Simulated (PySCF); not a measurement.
# C3H3FN2 at 3 levels of theory: results, times and hardware

C3H3FN2 (SMILES Fc1c[nH]cn1) has 9 atoms, and is taken here as neutral and with spin multiplicity 1. A TDDFT calculation at the B3LYP/def2-SVPD level (147 basis functions) needed 7.1 s in PySCF, on 1 thread of an Arm Neoverse V1. Every run below took under a minute.

Neighbour distances include: C–F 1.33 Å, C–N 1.30 to 1.37 Å, C–C 1.37 Å, N–H 1.01 Å. TDDFT calculations with polarisability, computed with PySCF 2.14.0 (with in-house routines). Settings: density fitting.

| Method | Basis | Lowest singlet excitation (eV) | HOMO–LUMO gap (eV) | Wall time | Hardware | Notes |
| --- | --- | --- | --- | --- | --- | --- |
| OLYP | 6-31++G** (126 functions) | 4.24 | 4.23 | 9.7 s | 1 thread, Arm Neoverse V2 | 3 singlets and 5 triplets |
| B3LYP | def2-SVPD (147 functions) | 5.74 | 6.64 | 7.1 s | 1 thread, Arm Neoverse V1 | 3 singlets; Tamm–Dancoff |
| PBE0 | def2-SVPD (147 functions) | 6.04 | 7.11 | 11 s | 1 thread, Arm Neoverse V1 | 6 singlets and 2 triplets |

No ratio to OLYP/6-31++G** is drawn for B3LYP/def2-SVPD or PBE0/def2-SVPD, since the runs differ in hardware and settings.

Times are wall-clock times, each measured once on a shared host, where other jobs can slow it. The results hold for the settings shown, and need not be converged.
